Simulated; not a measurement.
The cost of calculations on SiHSO2

SiHSO2 (SMILES O=[Si]([O-])S) has 5 atoms, and is taken here with a charge of −1 and with spin multiplicity 1. A run at the CCSD(T)/def2-TZVPPD level (196 basis functions) finished in 50 s, on 2 threads of an Arm Neoverse V2. Every run below took under a minute.

Neighbour distances: Si–S 2.17 Å, Si–O 1.54 Å, S–H 1.34 Å. Single points, run with an electronic-structure code. Settings: def2-TZVPPD (196 functions). Each one ran with 2 threads of an Arm Neoverse V2.

Method     Energy (hartree)  Correlation energy (hartree)  HOMO–LUMO gap (eV)  Wall time  Notes
PBE-D4     −838.53599        –                             –                   1.9 s
r²SCAN-D4  −838.87723        –                             –                   3.9 s
B3LYP-D4   −839.04449        –                             –                   3.2 s
PBE0-D4    −838.57858        –                             5.85                2.8 s
ωB97M-V    −838.92395        –                             –                   8.5 s
CCSD(T)    −837.83106        −0.82906                      –                   50 s       12 frozen orbitals

With matching settings and hardware, r²SCAN-D4 took about 2.1 times as long as PBE-D4, ωB97M-V about 4.6 times and CCSD(T) about 27 times.

The CCSD(T) run was launched with:
    dft run in.yaml --threads 2 --pin off --events-out ev --progress --plain --max-ram 4352MiB

Each time is the wall time of a single run on a shared host, where other jobs can slow it. The times of the program are those of a development build of December 2026. Unless noted, its times include a search for a lower state from other starts. The results hold for the settings shown, and need not be converged.
